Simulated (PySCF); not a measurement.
# The cost of calculations on C2H6NO

C2H6NO has 10 atoms, and is taken here with a charge of +1 and with spin multiplicity 1. An NMR calculation at the PBE0/pcSseg-2 level (228 basis functions) finished in 23 s in PySCF, on 1 thread of an Arm Neoverse V2.

Neighbour distances: C–N 1.14 to 1.42 Å, O–H 0.96 Å, C–H 1.10 to 1.15 Å. No bond of normal length joins H2O and C2H4N, which come within 1.55 Å. TDDFT calculation with polarisability, computed with PySCF 2.14.0 (with in-house routines). Settings: def2-SVPD (131 functions); density fitting. CAM-B3LYP (6 singlets and 2 triplets) took 11 s on 1 thread of an Arm Neoverse V2. Result: lowest singlet excitation 7.67 eV, HOMO–LUMO gap 11.32 eV.

The geometry is the same as above. NMR calculation with field gradients, run with PySCF 2.14.0 (with in-house routines). Settings: pcSseg-2 (228 functions); density fitting. PBE0 took 23 s on 1 thread of an Arm Neoverse V2. Result: mean C shielding 111.8 ppm, mean H shielding 26.06 ppm, HOMO–LUMO gap 8.53 eV.

Times are wall-clock times, each measured once on a host shared with other jobs, which makes it rough. Results belong to these settings; their convergence is not shown here.
